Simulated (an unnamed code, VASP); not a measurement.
BaGaBO3F2: results and run times by method

The system is a crystal of composition BaGaBO3F2. A run at the HSE06 level (16 atoms, 6×6×2 k mesh) needed 2.7 min in the unnamed code, on 6 threads of an AMD EPYC 9R45 (Zen 5).

Cell: 16 atoms, space group P6_3/m, edges of 4.893, 4.893 and 9.579 Å, angles of 90°, 90° and 120°, 12.41 Å³ per atom. Single points with forces, stress, DOS, Bader charges, populations and fields on a grid, computed with the unnamed code. Settings: no spin polarisation. Each one ran with 6 threads of an AMD EPYC 9R45 (Zen 5).

Method  Basis                         k mesh  Gap (eV)  Pressure (GPa)  Largest force (eV/Å)  Wall time  Notes
r²SCAN  PAW (an earlier set), 500 eV  6×6×4   6.02      0.0             0.003                 21 s       also bands on a path
HSE06   PAW (an earlier set), 420 eV  6×6×2   7.21      0.4             0.161                 2.7 min    also bands on a path
PBE0    PAW (an earlier set), 420 eV  6×6×2   7.96      0.3             0.155                 63 s

No ratio to r²SCAN is drawn for HSE06 or PBE0, since the runs differ in settings.

Another cell: 16 atoms, space group P6_3/m, edges of 4.948, 4.948 and 9.866 Å, angles of 90°, 90° and 120°, 13.07 Å³ per atom. Single points with forces, stress and field gradients, computed with VASP 6.6.1. Settings: plane waves to 520 eV with PAW (B, Ba_sv, F, Ga_d, O); no spin polarisation.

Method  k mesh  Gap (eV)  Pressure (GPa)  Largest force (eV/Å)
PBE     6×6×2   4.96      0.3             0.048
r²SCAN  5×5×2   5.63      −3.9            0.235

Starting cell: 16 atoms, space group P6_3/m, edges of 4.907, 4.907 and 9.620 Å, angles of 90°, 90° and 120°, 12.54 Å³ per atom. Relaxation of cell and atoms, computed with the unnamed code. Settings: plane waves to 500 eV with PAW (an earlier set); a 6×6×4 k mesh; no spin polarisation. r²SCAN took 17 s on 6 threads of an AMD EPYC 9R45 (Zen 5). Result: relaxed volume 12.41 Å³/atom, gap 6.02 eV.

The HSE06 run was launched with:
    dft run input.yaml --threads 6 --pin off --max-ram 14336MiB --backend cpu --events-out ev --progress --plain --runs-dir out

Each time is the wall time of a single run on a shared host, where other jobs can slow it. The unnamed code was a development build of December 2026, and later builds may differ in speed. Gaps are read on the k mesh, which can miss the band edges. The results hold for the settings shown, and need not be converged.
